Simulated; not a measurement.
# Timings for K4H4: PBE, PBE0 and more

K4H4 has 8 atoms, and is taken here with a charge of +1 and with spin multiplicity 2. A run at the PBE0-D4/def2-TZVP level (156 basis functions) needed 8.0 s, on 4 threads of an Arm Neoverse V1, building on an earlier run. Every run below took under a minute.

Neighbour distances: K–K 3.77 Å, K–H 2.62 Å. Single points, computed with an electronic-structure code. Settings: def2-TZVP (156 functions); unrestricted; no search from other starts; started from an earlier run. Each run used 4 threads of an Arm Neoverse V1.

| Method | Energy (hartree) | Wall time |
| --- | --- | --- |
| PBE-D4 | −2400.97898 | 5.5 s |
| r²SCAN-D4 | −2401.71131 | 15 s |
| PBE0-D4 | −2401.16248 | 8.0 s |

No ratio to PBE-D4 is drawn for r²SCAN-D4 or PBE0-D4, because of a start from an earlier run.

The PBE0-D4 run was launched with `dft run in.yaml --threads 4 --pin off --events-out ev --progress --plain --max-ram 3916MiB`.

Each time is the wall time of a single run on a host shared with other jobs, which makes it rough. The times of the program are those of a development build of December 2026. Results belong to these settings; their convergence is not shown here.
